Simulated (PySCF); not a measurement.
# What CAM-B3LYP and PBE0 cost for CH7NOSeSi2

CH7NOSeSi2 (SMILES O=CN[SiH2][Se][SiH3]) has 13 atoms, and is taken here as neutral and with spin multiplicity 1. An NMR calculation at the PBE0/pcSseg-2 level (355 basis functions) needed 64 s in PySCF, on 1 thread of an Arm Neoverse V2. Every run below took under five minutes.

Neighbour distances include: Si–Se 2.26 to 2.30 Å, Si–N 1.78 Å, C–O 1.21 Å, C–N 1.36 Å. TDDFT calculation with polarisability, run with PySCF 2.14.0 (with in-house routines). Settings: def2-SVPD (208 functions); density fitting; continuum solvent, dimethylsulfoxide. CAM-B3LYP (6 singlets) took 35 s on 1 thread of an Arm Neoverse V2. Result: lowest singlet excitation 5.60 eV, HOMO–LUMO gap 8.82 eV.

The geometry is the same as above. NMR calculation, run with PySCF 2.14.0 (with in-house routines). Settings: pcSseg-2 (355 functions); density fitting. PBE0 took 64 s on 1 thread of an Arm Neoverse V2. Result: mean C shielding 10.9 ppm, mean H shielding 25.65 ppm, HOMO–LUMO gap 6.52 eV.

Each time is the wall time of a single run on a shared host, where other jobs can slow it. Results belong to these settings; their convergence is not shown here.
